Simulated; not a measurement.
# Timings for CH9AlSiSn: PBE, CCSD(T) and more

CH9AlSiSn (SMILES [CH3][SnH]([AlH2])[SiH3]) has 13 atoms, and is taken here as neutral and with spin multiplicity 1. A run at the CCSD(T)/def2-TZVPP level (291 basis functions) finished in 2.8 min, on 4 threads of an Intel Xeon Platinum 8488C (Sapphire Rapids). Every run below took under five minutes.

Neighbour distances include: Sn–Si 2.57 Å, Al–Sn 2.66 Å, Sn–C 2.16 Å, Sn–H 1.72 Å. Single points, computed with an electronic-structure code. Settings: core potential. Each run used 4 threads of an Intel Xeon Platinum 8488C (Sapphire Rapids).

| Method | Basis | Energy (hartree) | Correlation energy (hartree) | HOMO–LUMO gap (eV) | Dipole (D) | Wall time | Notes |
| --- | --- | --- | --- | --- | --- | --- | --- |
| PBE-D4 | def2-TZVPP (291 functions) | −789.39679 | – | 3.14 | 0.84 | 2.5 s | also forces |
| r²SCAN-D4 | def2-TZVPP (291 functions) | −789.75158 | – | 3.59 | 0.82 | 3.9 s | also forces |
| PBE0-D4 | def2-TZVPP (291 functions) | −789.47463 | – | 4.82 | – | 3.3 s |  |
| ωB97M-V | def2-TZVPP (291 functions) | −789.61581 | – | 8.29 | 0.82 | 11 s | also forces |
| ωB97X-V | def2-TZVPP (291 functions) | −789.63953 | – | 8.76 | – | 7.0 s |  |
| B2PLYP | def2-TZVPP (291 functions) | −789.25578 | – | – | – | 5.5 s | 15 frozen orbitals |
| MP2 | def2-QZVPP (549 functions) | −788.31199 | −0.96721 | – | – | 24 s | 15 frozen orbitals |
| CCSD(T) | def2-TZVPP (291 functions) | −788.13311 | −0.80782 | – | – | 2.8 min | 15 frozen orbitals |

On like hardware and at like settings, r²SCAN-D4/def2-TZVPP took about 1.6 times as long as PBE-D4/def2-TZVPP, and ωB97M-V/def2-TZVPP about 4.2 times. No ratio to PBE-D4/def2-TZVPP is drawn for the other higher levels, since the runs differ in settings.

The CCSD(T)/def2-TZVPP run was launched with `dft run in.yaml --threads 4 --pin off --events-out ev --progress --plain --max-ram 10444MiB`.

Times are wall-clock times, each measured once on a host shared with other jobs, which makes it rough. The times of the program are those of a development build of December 2026. Unless noted, its times include a search for a lower state from other starts. The results hold for the settings shown, and need not be converged.
